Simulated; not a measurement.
GaAl3N4: results and run times by method

The system is a crystal of composition GaAl3N4. A relaxation of cell and atoms at the r²SCAN level (16 atoms, 6×6×6 k mesh) finished in 1.9 min, on 2 threads of an Arm Neoverse V2.

Starting cell: 16 atoms, space group P6_3mc, edges of 5.030, 6.252 and 6.252 Å, angles of 120°, 90° and 90°, 10.64 Å³ per atom. Relaxation of cell and atoms, run with an electronic-structure code. Settings: plane waves to 500 eV with PAW; a 6×6×6 k mesh; no spin polarisation. r²SCAN took 1.9 min on 2 threads of an Arm Neoverse V2. Result: relaxed volume 10.65 Å³/atom, gap 4.15 eV.

Starting cell: 16 atoms, space group Cmc2_1, edges of 5.074, 6.304 and 6.304 Å, angles of 120°, 90° and 90°, 10.92 Å³ per atom. Relaxation of cell and atoms, computed with an electronic-structure code. Settings: plane waves to 420 eV with PAW; a 6×6×6 k mesh; no spin polarisation. PBE took 2.7 min on 2 threads of an Arm Neoverse V1. Result: relaxed volume 10.92 Å³/atom, gap 3.39 eV.

The r²SCAN run was launched with:
    dft run input.yaml --threads 2 --pin off --max-ram 5120MiB --backend cpu --events-out ev --progress --plain --runs-dir out

Each time is the wall time of a single run on a host shared with other jobs, which makes it rough. The times of the program are those of a development build of December 2026. Gaps are read on the k mesh, which can miss the band edges. Results belong to these settings; their convergence is not shown here.
